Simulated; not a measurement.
# MoSBr4 at 3 levels of theory: results, times and hardware

MoSBr4 has 6 atoms, and is taken here with a charge of +1 and with spin multiplicity 2. A run at the PBE0-D4/def2-TZVP level (269 basis functions) finished in 39 s, on 4 threads of an Arm Neoverse V2. Every run below took under a minute.

Neighbour distances: Mo–Br 2.47 Å, Mo–S 2.09 Å. Single points, run with an electronic-structure code. Settings: def2-TZVP (269 functions); unrestricted; no search from other starts; core potential. Hardware for each run: 4 threads of an Arm Neoverse V2.

| Method | Energy (hartree) | Wall time | Notes |
| --- | --- | --- | --- |
| PBE-D4 | −10761.27702 | 16 s | started from an earlier run |
| HF | −10754.53689 | 52 s | started from an earlier run |
| PBE0-D4 | −10761.56571 | 39 s |  |

No ratio to PBE-D4 is drawn for PBE0-D4, since the runs differ in settings. ⟨S²⟩ of the unrestricted determinant reaches 2.80, against 0.75 for a pure spin state.

The PBE0-D4 run was launched with `dft run in.yaml --threads 4 --pin off --events-out ev --progress --plain --max-ram 4787MiB`.

Times are wall-clock times, each measured once on a shared host, where other jobs can slow it. The times of the program are those of a development build of December 2026. Results belong to these settings; their convergence is not shown here.
